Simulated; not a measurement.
# CH4NZn: results and run times by method

CH4NZn has 7 atoms, and is taken here with a charge of +1 and with spin multiplicity 1. A run at the r²SCAN-D4/def2-SVP level (79 basis functions) took 5.7 s, on 1 thread of an AMD EPYC (Zen 3).

Neighbour distances: Zn–N 2.04 Å, C–N 1.14 Å, Zn–H 1.45 to 1.82 Å, C–H 1.06 Å. No bond of normal length joins CH3NZn and H, which come within 0.86 Å. Single points, computed with an electronic-structure code. Hardware for each run: 1 thread of an AMD EPYC (Zen 3).

| Method | Basis | Energy (hartree) | HOMO–LUMO gap (eV) | Wall time | Notes |
| --- | --- | --- | --- | --- | --- |
| r²SCAN-D4 | def2-SVP (79 functions) | −1873.91707 | 5.55 | 5.7 s | no search from other starts |
| HF | STO-3G (32 functions) | −1850.41433 | – | 4.2 s |  |

No ratio is drawn from the two times, since the runs differ in settings. A busy host probably lengthened the run of HF/STO-3G.

The r²SCAN-D4/def2-SVP run was launched with `dft run input.yaml --threads 1 --pin off --max-ram 2610MiB --events-out events.jsonl --progress --plain --runs-dir runs`.

Each time is the wall time of a single run on a host shared with other jobs, which makes it rough. The times of the program are those of a development build of December 2026. Unless noted, its times include a search for a lower state from other starts. Results belong to these settings; their convergence is not shown here.
